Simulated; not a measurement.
What LDA and CCSD(T) cost for CH5OSn

CH5OSn (SMILES [CH3][SnH][OH]) has 8 atoms, and is taken here as neutral and with spin multiplicity 2. A run at the CCSD(T)/def2-TZVPP level (182 basis functions) needed 2.8 min, on 4 threads of an Arm Neoverse V2. Every run below took under five minutes.

Neighbour distances include: Sn–O 1.98 Å, Sn–C 2.16 Å, Sn–H 1.73 Å, O–H 0.96 Å. Single points, run with an electronic-structure code. Settings: unrestricted; core potential. Hardware for each run: 4 threads of an Arm Neoverse V2.

Method      Basis                       Energy (hartree)  Correlation energy (hartree)  Dipole (D)  Wall time  Notes
LDA         def2-TZVPP (182 functions)  −329.38935        –                             –           1.0 s
revPBE-D4   def2-TZVPP (182 functions)  −330.69524        –                             –           1.8 s
B97M-V      def2-TZVPP (182 functions)  −330.64654        –                             –           7.0 s
r²SCAN-D4   def2-TZVPP (182 functions)  −330.69010        –                             2.26        4.6 s      also forces
HSE06-D4    def2-TZVPP (182 functions)  −330.53795        –                             –           2.6 s
PBE0-D4     def2-TZVPP (182 functions)  −330.54591        –                             –           2.4 s
r²SCANh-D4  def2-TZVPP (182 functions)  −330.67159        –                             –           4.8 s
PBE-QIDH    def2-TZVPP (182 functions)  −330.32898        –                             –           3.8 s      6 frozen orbitals
MP2         def2-QZVPP (346 functions)  −330.01827        −0.98171                      –           11 s       6 frozen orbitals
RPA@PBE     def2-TZVPP (182 functions)  −330.12501        −1.14582                      –           4.4 s      6 frozen orbitals
CCSD(T)     def2-TZVPP (182 functions)  −329.80836        −0.78005                      –           2.8 min    6 frozen orbitals

No ratio to LDA/def2-TZVPP is drawn for the higher levels, because of different settings or searches for a lower state.

The CCSD(T)/def2-TZVPP run was launched with:
    dft run in.yaml --threads 4 --pin off --events-out ev --progress --plain --max-ram 10444MiB

Times are wall-clock times, each measured once on a host shared with other jobs, which makes it rough. The program was a development build of December 2026, and later builds may differ in speed. Unless noted, its times include a search for a lower state from other starts. The results hold for the settings shown, and need not be converged.
